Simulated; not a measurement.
How long does CCSD(T) take for MoS2ClF?

MoS2ClF (SMILES [F][Mo](=[S])(=[S])[Cl]) has 5 atoms, and is taken here as neutral and with spin multiplicity 3, which need not be its ground state. A run at the CCSD(T)/def2-SVP level (99 basis functions) took 65 s, on 2 threads of an Arm Neoverse V2.

Neighbour distances: Mo–Cl 2.25 Å, Mo–S 2.17 Å, Mo–F 1.83 Å. Single points, run with an electronic-structure code. Settings: unrestricted; core potential. Each run used 2 threads of an Arm Neoverse V2.

Method   Basis                       Energy (hartree)  Correlation energy (hartree)  Wall time  Notes
MP2      def2-TZVPP (213 functions)  −1423.00097       −1.28203                      1.9 min    16 frozen orbitals
CCSD(T)  def2-SVP (99 functions)     −1422.11196       −0.98623                      65 s       16 frozen orbitals

No ratio is drawn from the two times, since the runs differ in settings. ⟨S²⟩ of the unrestricted determinant reaches 2.45, against 2.00 for a pure spin state. The T1 diagnostic reaches 0.082, so coupled cluster is less dependable here than usual.

Another geometry was used too. Neighbour distances: Mo–Cl 2.24 Å, Mo–S 2.09 Å, Mo–F 1.83 Å. Single point, computed with an electronic-structure code. Settings: def2-TZVPD (218 functions); unrestricted; core potential. PBE0 took 38 s on 2 threads of an Arm Neoverse V2. Result: energy −1424.31193 hartree.

Another geometry was used too. Neighbour distances: Mo–Cl 2.18 Å, Mo–S 2.20 to 2.21 Å, Mo–F 1.84 Å. Single point, run with an electronic-structure code. Settings: def2-SVP (99 functions); unrestricted; no search from other starts; core potential. r²SCAN-D4 took 4.8 s on 2 threads of an Arm Neoverse V2. Result: energy −1424.19528 hartree.

The CCSD(T)/def2-SVP run was launched with:
    dft run input.yaml --threads 2 --pin off --max-ram 5220MiB --events-out events.jsonl --progress --plain --runs-dir runs

Times are wall-clock times, each measured once on a host shared with other jobs, which makes it rough. The times of the program are those of a development build of December 2026. Unless noted, its times include a search for a lower state from other starts. Results belong to these settings; their convergence is not shown here.
